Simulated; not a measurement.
# CoHOCl5: results and run times by method

CoHOCl5 has 8 atoms, and is taken here with a charge of −3 and with spin multiplicity 5, which need not be its ground state. A run at the PBE-QIDH/def2-TZVPD level (327 basis functions) took 84 s, on 4 threads of an Intel Xeon Platinum 8259CL (Cascade Lake), building on an earlier run. Every run below took under five minutes.

Neighbour distances: Co–Cl 2.28 to 2.33 Å, Co–O 1.77 Å, O–H 1.02 Å. No bond of normal length joins CoHOCl3, Cl and Cl, which come within 2.03 Å. Single points, run with an electronic-structure code. Settings: def2-TZVPD (327 functions); unrestricted; no search from other starts; started from an earlier run. Hardware for each run: 4 threads of an Intel Xeon Platinum 8259CL (Cascade Lake).

| Method | Energy (hartree) | Wall time | Notes |
| --- | --- | --- | --- |
| PBE-D4 | −3758.75385 | 29 s |  |
| r²SCAN-D4 | −3759.80070 | 65 s |  |
| LC-ωPBE | −3759.09681 | 53 s |  |
| PBE0-D4 | −3758.91095 | 2.1 min |  |
| PBE-QIDH | −3758.27008 | 84 s | 31 frozen orbitals |

No ratio to PBE-D4 is drawn for the higher levels, because of a start from an earlier run. The highest filled level lies above zero in at least one run, where the extra charge is then held only by the finite basis.

The PBE-QIDH run was launched with `dft run in.yaml --threads 4 --pin off --events-out ev --progress --plain --max-ram 8704MiB`.

Each time is the wall time of a single run on a shared host, where other jobs can slow it. The times of the program are those of a development build of December 2026. The results hold for the settings shown, and need not be converged.
